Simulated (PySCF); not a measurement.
Timings for C7H6O: OPBE and PBE0

C7H6O (SMILES CC#CC1=CCC1=O) has 14 atoms, and is taken here as neutral and with spin multiplicity 1. A TDDFT calculation at the PBE0/def2-SVPD level (211 basis functions) took 32 s in PySCF, on 1 thread of an Arm Neoverse V1. Every run below took under five minutes.

Neighbour distances: C–O 1.19 Å, C–C 1.21 to 1.54 Å, C–H 1.07 to 1.09 Å. TDDFT calculations with polarisability, computed with PySCF 2.14.0 (with in-house routines). Settings: density fitting. Each one ran with 1 thread of an Arm Neoverse V1.

Method  Basis                         Lowest singlet excitation (eV)  HOMO–LUMO gap (eV)  Wall time  Notes
OPBE    ANO-RCC-VDZP (142 functions)  3.28                            3.14                81 s       3 singlets and 2 triplets; Tamm–Dancoff
PBE0    def2-SVPD (211 functions)     3.76                            5.38                32 s       6 singlets and 2 triplets

No cost ratio is given, since the runs differ in settings.

Times are wall-clock times, each measured once on a host shared with other jobs, which makes it rough. Results belong to these settings; their convergence is not shown here.
